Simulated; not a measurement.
# Timings for CH3F3SeZr: B3LYP5 and B3LYP

CH3F3SeZr has 9 atoms, and is taken here as neutral and with spin multiplicity 3, which need not be its ground state. A run at the B3LYP/ANO-RCC-VTZP level (273 basis functions) needed 8.3 min, on 4 threads of an Arm Neoverse V2. Every run below took under ten minutes.

Neighbour distances include: Zr–Se 2.55 Å, Zr–F 1.89 to 1.90 Å, Zr–C 3.11 Å, C–Se 1.98 Å. Single point with forces, computed with an electronic-structure code. Settings: def2-TZVPP (270 functions); unrestricted; core potential. B3LYP5 took 57 s on 4 threads of an Arm Neoverse V1. Result: energy −2788.10853 hartree, dipole 4.01 D.

Another geometry was used too. Neighbour distances include: Zr–Se 2.57 Å, Zr–F 1.86 to 1.93 Å, Zr–C 3.08 Å, C–Se 2.03 Å. The geometry need not be a minimum. Single point with forces, run with an electronic-structure code. Settings: ANO-RCC-VTZP (273 functions); unrestricted. B3LYP took 8.3 min on 4 threads of an Arm Neoverse V2. Result: energy −6368.39376 hartree, dipole 3.67 D.

The B3LYP/ANO-RCC-VTZP run was launched with `dft run in.yaml --threads 4 --pin off --events-out ev --progress --plain --max-ram 11315MiB`.

Each time is the wall time of a single run on a host shared with other jobs, which makes it rough. The times of the program are those of a development build of December 2026. Unless noted, its times include a search for a lower state from other starts. The results hold for the settings shown, and need not be converged.
